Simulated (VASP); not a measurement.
# The cost of calculations on Br

The system is a crystal of composition Br. A run at the r²SCAN level (2 atoms, 7×7×7 k mesh) finished in 2.2 min in VASP, with 1 MPI rank on an Intel Xeon Platinum 8259CL (Cascade Lake). Every run below took under ten minutes.

Cell: 2 atoms, space group Fd-3m, edges of 4.928 Å, angles of 60°, 42.30 Å³ per atom. Single points with fields on a grid, computed with VASP 6.6.1. Settings: plane waves to 520 eV with PAW (Br); no spin polarisation. Hardware for each run: 1 MPI rank on an Intel Xeon Platinum 8259CL (Cascade Lake).

| Method | k mesh | Gap (eV) | Pressure (GPa) | Wall time |
| --- | --- | --- | --- | --- |
| PBE | 10×10×10 | none | 0.2 | 65 s |
| r²SCAN | 7×7×7 | none | 0.0 | 2.2 min |

No ratio is drawn from the two times, since the runs differ in settings. The time of r²SCAN includes a first step with PBE, which took 23 s.

Starting cell: 2 atoms, space group Fd-3m, edges of 4.582 Å, angles of 60°, 34.01 Å³ per atom. Relaxations of cell and atoms, run with VASP 6.6.1. Settings: no spin polarisation.

| Method | Basis | k mesh | Relaxed volume (Å³/atom) | Gap (eV) | Wall time | Hardware |
| --- | --- | --- | --- | --- | --- | --- |
| PBE | PAW (Br), 500 eV | 12×12×12 | 42.76 | none | 1.9 min | 1 MPI rank, Intel Xeon |
| r²SCAN | PAW (Br), 550 eV | 7×7×7 | 42.19 | none | 7.2 min | 1 MPI rank, AMD EPYC 7R43 (Zen 3) |

No cost ratio is given, since the runs differ in hardware and settings. The time of r²SCAN includes a first relaxation with PBE, which took 46 s.

Each step of the r²SCAN (single point) run was launched with `mpirun -np 1 vasp_std > vasp.out`.

Times are wall-clock times, each measured once on a host shared with other jobs, which makes it rough. The results hold for the settings shown, and need not be converged.
